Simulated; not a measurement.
# Timings for CH6ClFSi: PBE, CCSD(T) and more

CH6ClFSi has 10 atoms, and is taken here as neutral and with spin multiplicity 1. A run at the CCSD(T)/def2-TZVPP level (230 basis functions) took 46 s, on 3 threads of an Intel Xeon at 2.3 GHz. Every run below took under a minute.

Neighbour distances: Si–Cl 2.03 Å, Si–F 1.59 Å, Si–H 1.48 Å, C–H 1.09 Å. No bond of normal length joins SiH2ClF and CH4, which come within 2.75 Å. The geometry need not be a minimum. Single points, computed with an electronic-structure code. Each one ran with 3 threads of an Intel Xeon at 2.3 GHz.

| Method | Basis | Energy (hartree) | Correlation energy (hartree) | HOMO–LUMO gap (eV) | Wall time | Notes |
| --- | --- | --- | --- | --- | --- | --- |
| LDA | def2-TZVPP (230 functions) | −887.73541 | – | – | 1.6 s |  |
| PBE-D4 | def2-TZVPP (230 functions) | −890.94918 | – | – | 2.2 s |  |
| B97M-V | def2-TZVPP (230 functions) | −891.22068 | – | – | 6.5 s |  |
| r²SCAN-D4 | def2-TZVPP (230 functions) | −891.32404 | – | – | 2.9 s |  |
| HF | STO-3G (34 functions) | −879.17792 | – | – | 0.21 s |  |
| B3LYP-D4 | def2-TZVPP (230 functions) | −891.50404 | – | – | 3.0 s |  |
| PBE0-D4 | def2-TZVPP (230 functions) | −891.02759 | – | 9.30 | 3.5 s |  |
| ωB97M-V | def2-TZVPP (230 functions) | −891.34286 | – | – | 7.5 s |  |
| B2PLYP | def2-TZVPP (230 functions) | −891.10534 | – | – | 6.0 s | 12 frozen orbitals |
| MP2 | def2-QZVPP (434 functions) | −890.29576 | −0.82704 | – | 19 s | 12 frozen orbitals |
| RPA@PBE | def2-TZVPP (230 functions) | −890.66243 | −1.27356 | – | 6.0 s | 12 frozen orbitals |
| CCSD(T) | def2-TZVPP (230 functions) | −890.27630 | −0.83694 | – | 46 s | 12 frozen orbitals |

At the same numerical settings on the same kind of machine, r²SCAN-D4/def2-TZVPP took about 1.4 times as long as PBE-D4/def2-TZVPP, and PBE0-D4/def2-TZVPP about 1.6 times. No ratio to PBE-D4/def2-TZVPP is drawn for some of the others, because of different settings or possibly different loads on the hosts.

The CCSD(T)/def2-TZVPP run was launched with `dft run in.yaml --threads 3 --pin off --events-out ev --progress --plain --max-ram 6092MiB`.

Each time is the wall time of a single run on a shared host, where other jobs can slow it. The program was a development build of December 2026, and later builds may differ in speed. Unless noted, its times include a search for a lower state from other starts. The results hold for the settings shown, and need not be converged.
